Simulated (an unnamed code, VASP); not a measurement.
# CdPbS3 at 2 levels of theory: results, times and hardware

The system is a crystal of composition CdPbS3. A run at the r²SCAN+rVV10 level (5 atoms, 6×6×6 k mesh) finished in 4.8 min in VASP, with 1 MPI rank on an AMD EPYC (Zen 5).

Cell: 5 atoms, space group Pm-3m, edges of 5.104 Å, angles of 90°, 26.60 Å³ per atom. Single points with fields on a grid, computed with VASP 6.6.1. Settings: no spin polarisation. Each one ran with 1 MPI rank on an AMD EPYC (Zen 5).

| Method | Basis | k mesh | Gap (eV) | Pressure (GPa) | Wall time |
| --- | --- | --- | --- | --- | --- |
| PBEsol | PAW (Cd, Pb_d, S), 500 eV | 4×4×4 | none | −0.1 | 31 s |
| r²SCAN+rVV10 | PAW (Cd, Pb_d, S), 550 eV | 6×6×6 | none | 0.0 | 4.8 min |

No cost ratio is given, since the runs differ in settings. The time of r²SCAN+rVV10 includes a first step with PBE, which took 51 s.

Starting cell: 5 atoms, space group Pm-3m, edges of 5.102 Å, angles of 90°, 26.55 Å³ per atom. Relaxation of cell and atoms, computed with the unnamed code. Further output: fields on a grid. Settings: plane waves to 500 eV with PAW; a 4×4×4 k mesh; no spin polarisation; r²SCAN+rVV10. Result: relaxed volume 26.60 Å³/atom, no gap.

Each step of the r²SCAN+rVV10 (VASP) run was launched with `mpirun -np 1 vasp_std > vasp.out`.

Times are wall-clock times, each measured once on a host shared with other jobs, which makes it rough. Results belong to these settings; their convergence is not shown here.
